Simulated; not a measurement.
# Mg2Se2 at 9 levels of theory: results, times and hardware

Mg2Se2 has 4 atoms, and is taken here as neutral and with spin multiplicity 5, which need not be its ground state. A run at the RPA@PBE/def2-TZVP level (160 basis functions) took 21 s, on 4 threads of an Arm Neoverse V2, building on an earlier run.

Neighbour distances: Mg–Se 2.72 Å. Single points, computed with an electronic-structure code. Settings: def2-TZVP (160 functions); unrestricted; no search from other starts; started from an earlier run. Hardware for each run: 4 threads of an Arm Neoverse V2.

| Method | Energy (hartree) | Correlation energy (hartree) | Wall time | Notes |
| --- | --- | --- | --- | --- |
| BLYP-D4 | −5203.37238 | – | 13 s |  |
| PBE-D4 | −5202.31374 | – | 17 s |  |
| r²SCAN-D4 | −5203.20754 | – | 20 s |  |
| B3LYP-D4 | −5203.39309 | – | 7.0 s |  |
| PBE0-D4 | −5202.50764 | – | 7.5 s |  |
| r²SCANh-D4 | −5203.19949 | – | 13 s |  |
| B2PLYP | −5202.38694 | – | 11 s | 20 frozen orbitals |
| MP2 | −5199.83056 | −0.83692 | 4.6 s | 20 frozen orbitals |
| RPA@PBE | −5200.24744 | −1.37959 | 21 s | 20 frozen orbitals |

No ratio to PBE-D4 is drawn for the higher levels, because of a start from an earlier run.

The RPA@PBE run was launched with `dft run in.yaml --threads 4 --pin off --events-out ev --progress --plain --max-ram 3916MiB`.

Each time is the wall time of a single run on a shared host, where other jobs can slow it. The times of the program are those of a development build of December 2026. The results hold for the settings shown, and need not be converged.
